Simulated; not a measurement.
# The cost of calculations on VZnSF5

The system is a periodic cell of composition VZnSF5. A run at the r²SCAN level (16 atoms, 7×5×5 k mesh) needed 25 min, on 1 thread of an Intel Xeon Platinum 8488C (Sapphire Rapids).

Cell: 16 atoms, edges of 5.822, 7.420 and 8.063 Å, angles of 93°, 107.2° and 110.9°, 19.12 Å³ per atom. Single points with forces, stress, populations and field gradients, run with an electronic-structure code. Settings: a 7×5×5 k mesh; no spin polarisation. Each run used 1 thread of an Intel Xeon Platinum 8488C (Sapphire Rapids).
- PBE (plane waves to 420 eV with PAW): 4.3 min; no gap, pressure −2.0 GPa, largest force 1.029 eV/Å
- r²SCAN (plane waves to 500 eV with PAW): 25 min; no gap, pressure −4.8 GPa, largest force 1.249 eV/Å

No cost ratio is given, since the runs differ in settings. The forces show that the atoms are well away from equilibrium.

The r²SCAN run was launched with `dft run input.yaml --threads 1 --pin off --max-ram 3072MiB --backend cpu --events-out ev --progress --plain --runs-dir out`.

Times are wall-clock times, each measured once on a shared host, where other jobs can slow it. The program was a development build of December 2026, and later builds may differ in speed. Results belong to these settings; their convergence is not shown here.
